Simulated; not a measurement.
# Timings for CH3F2GeSi: r²SCAN and PBE0

CH3F2GeSi has 8 atoms, and is taken here with a charge of +1 and with spin multiplicity 3, which need not be its ground state. A run at the PBE0/def2-TZVPD level (241 basis functions) needed 9.6 s, on 2 threads of an Intel Xeon 6975P-C (Granite Rapids).

Neighbour distances include: Ge–F 2.14 Å, Ge–C 2.00 Å, Si–F 1.60 to 1.74 Å, Si–C 1.86 Å. Single point, computed with an electronic-structure code. Settings: def2-TZVPD (241 functions); unrestricted. PBE0 took 9.6 s on 2 threads of an Intel Xeon 6975P-C (Granite Rapids). Result: energy −2605.33837 hartree.

Another geometry was used too. Neighbour distances include: Ge–F 2.18 Å, Ge–C 2.04 Å, Si–F 1.58 to 1.78 Å, Si–C 1.91 Å. Single point, run with an electronic-structure code. Settings: def2-SVP (107 functions); unrestricted; no search from other starts. r²SCAN-D4 took 2.4 s on 2 threads of an Intel Xeon 6975P-C (Granite Rapids). Result: energy −2605.15177 hartree.

The PBE0/def2-TZVPD run was launched with `dft run input.yaml --threads 2 --pin off --max-ram 4350MiB --events-out events.jsonl --progress --plain --runs-dir runs`.

Each time is the wall time of a single run on a host shared with other jobs, which makes it rough. The program was a development build of December 2026, and later builds may differ in speed. Unless noted, its times include a search for a lower state from other starts. Results belong to these settings; their convergence is not shown here.
